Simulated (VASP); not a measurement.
# The cost of calculations on SmPd2Al3

The system is a crystal of composition SmPd2Al3. A run at the r²SCAN level (6 atoms, 5×5×5 k mesh) needed 23 min in VASP, with 1 MPI rank on an AMD EPYC 7R43 (Zen 3).

Cell: 6 atoms, space group P6/mmm, edges of 5.413, 5.413 and 4.200 Å, angles of 90°, 90° and 120°, 17.76 Å³ per atom. Single points with forces and stress, computed with VASP 6.6.1. Settings: plane waves to 520 eV with PAW (Al, Pd, Sm); a 5×5×5 k mesh.
- PBE (spin-polarised; also bands on a path and populations): 9.1 min with 1 MPI rank on an Intel Xeon Platinum 8488C (Sapphire Rapids); no gap, pressure 4.0 GPa, net moment 5.80 μB
- PBEsol (spin-polarised; also populations and fields on a grid): 7.5 min with 1 MPI rank on an AMD EPYC 7R43 (Zen 3); no gap, pressure 0.0 GPa, net moment 5.73 μB
- r²SCAN (no spin polarisation): 23 min with 1 MPI rank on an AMD EPYC 7R43 (Zen 3); no gap, pressure 0.5 GPa

No ratio to PBE is drawn for r²SCAN, since the runs differ in hardware and settings.

The r²SCAN run was launched with `mpirun -np 1 vasp_std > vasp.out`.

Each time is the wall time of a single run on a host shared with other jobs, which makes it rough. Some runs may not have reached the lowest state. Results belong to these settings; their convergence is not shown here.
